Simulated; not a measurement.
# Timings for ZrICl3: MP2 and CCSD(T)

ZrICl3 has 5 atoms, and is taken here as neutral and with spin multiplicity 3, which need not be its ground state. A run at the CCSD(T)/def2-SVP level (111 basis functions) needed 63 s, on 2 threads of an Intel Xeon 6975P-C (Granite Rapids). Every run below took under five minutes.

Neighbour distances: Zr–I 2.90 Å, I–Cl 2.93 Å, Zr–Cl 2.34 to 2.50 Å. Single points, run with an electronic-structure code. Settings: unrestricted; core potential. Each one ran with 2 threads of an Intel Xeon 6975P-C (Granite Rapids).
- MP2 (def2-TZVPP, 232 functions; 19 frozen orbitals): 36 s; energy −1723.33708 hartree, correlation energy −1.36615 hartree
- CCSD(T) (def2-SVP, 111 functions; 19 frozen orbitals): 63 s; energy −1722.26190 hartree, correlation energy −0.78208 hartree

No ratio is drawn from the two times, since the runs differ in settings.

The CCSD(T)/def2-SVP run was launched with `dft run input.yaml --threads 2 --pin off --max-ram 5220MiB --events-out events.jsonl --progress --plain --runs-dir runs`.

Each time is the wall time of a single run on a host shared with other jobs, which makes it rough. The program was a development build of December 2026, and later builds may differ in speed. Unless noted, its times include a search for a lower state from other starts. Results belong to these settings; their convergence is not shown here.
